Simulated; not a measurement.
# The cost of calculations on Si2H3Cl2

Si2H3Cl2 (SMILES [SiH2+][SiH](Cl)Cl) has 7 atoms, and is taken here with a charge of +1 and with spin multiplicity 1. A run at the r²SCAN-D4/def2-SVP level (87 basis functions) finished in 2.0 s, on 1 thread of an Intel Xeon 6975P-C (Granite Rapids). Every run below took under ten seconds.

Neighbour distances: Si–Cl 1.99 to 2.00 Å, Si–Si 2.42 Å, Si–H 1.46 to 1.47 Å. Single points, run with an electronic-structure code. Hardware for each run: 1 thread of an Intel Xeon 6975P-C (Granite Rapids).
- r²SCAN-D4 (def2-SVP, 87 functions; no search from other starts): 2.0 s; energy −1500.35536 hartree, HOMO–LUMO gap 2.57 eV
- HF (STO-3G, 39 functions): 0.22 s; energy −1481.97450 hartree

No cost ratio is given, since the runs differ in settings.

The r²SCAN-D4/def2-SVP run was launched with `dft run input.yaml --threads 1 --pin off --max-ram 2610MiB --events-out events.jsonl --progress --plain --runs-dir runs`.

Times are wall-clock times, each measured once on a host shared with other jobs, which makes it rough. The program was a development build of December 2026, and later builds may differ in speed. Unless noted, its times include a search for a lower state from other starts. The results hold for the settings shown, and need not be converged.
